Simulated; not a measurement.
# C3H8BGa at 11 levels of theory: results, times and hardware

C3H8BGa has 13 atoms, and is taken here as neutral and with spin multiplicity 1. A run at the CCSD(T)/def2-TZVPP level (284 basis functions) took 79 s, on 4 threads of an Intel Xeon 6975P-C (Granite Rapids). Every run below took under five minutes.

Neighbour distances include: Ga–C 2.10 Å, Ga–B 2.35 Å, C–C 1.35 Å, B–C 1.50 to 1.58 Å. Single points, computed with an electronic-structure code. Each one ran with 4 threads of an Intel Xeon 6975P-C (Granite Rapids).

| Method | Basis | Energy (hartree) | Correlation energy (hartree) | HOMO–LUMO gap (eV) | Dipole (D) | Wall time | Notes |
| --- | --- | --- | --- | --- | --- | --- | --- |
| BLYP-D4 | def2-TZVPP (284 functions) | −2068.85663 | – | 3.69 | – | 1.4 s |  |
| revPBE-D4 | def2-TZVPP (284 functions) | −2068.69690 | – | 3.71 | – | 1.4 s |  |
| B97M-V | def2-TZVPP (284 functions) | −2068.50137 | – | 4.10 | – | 4.8 s |  |
| r²SCAN-D4 | def2-TZVPP (284 functions) | −2068.74890 | – | 4.05 | 1.47 | 2.9 s | also forces |
| BHLYP-D4 | def2-TZVPP (284 functions) | −2068.74507 | – | 7.58 | – | 2.4 s |  |
| HSE06-D4 | def2-TZVPP (284 functions) | −2068.40675 | – | 4.87 | – | 2.5 s |  |
| PBE0-D4 | def2-TZVPP (284 functions) | −2068.41756 | – | 5.65 | – | 2.2 s |  |
| PBE-QIDH | def2-TZVPP (284 functions) | −2068.05014 | – | – | – | 4.7 s | 13 frozen orbitals |
| MP2 | def2-QZVPP (557 functions) | −2067.38039 | −1.13250 | – | – | 20 s | 13 frozen orbitals |
| RPA@PBE | def2-TZVPP (284 functions) | −2067.54736 | −1.41497 | – | – | 3.8 s | 13 frozen orbitals |
| CCSD(T) | def2-TZVPP (284 functions) | −2067.12792 | −0.92673 | – | – | 79 s | 13 frozen orbitals |

With matching settings and hardware, PBE-QIDH/def2-TZVPP took about 3.4 times as long as BLYP-D4/def2-TZVPP, RPA@PBE/def2-TZVPP about 2.7 times and CCSD(T)/def2-TZVPP about 56 times. No ratio to BLYP-D4/def2-TZVPP is drawn for r²SCAN-D4/def2-TZVPP or MP2/def2-QZVPP, since the runs differ in settings.

The CCSD(T)/def2-TZVPP run was launched with `dft run in.yaml --threads 4 --pin off --events-out ev --progress --plain --max-ram 10444MiB`.

Each time is the wall time of a single run on a host shared with other jobs, which makes it rough. The program was a development build of December 2026, and later builds may differ in speed. Unless noted, its times include a search for a lower state from other starts. Results belong to these settings; their convergence is not shown here.
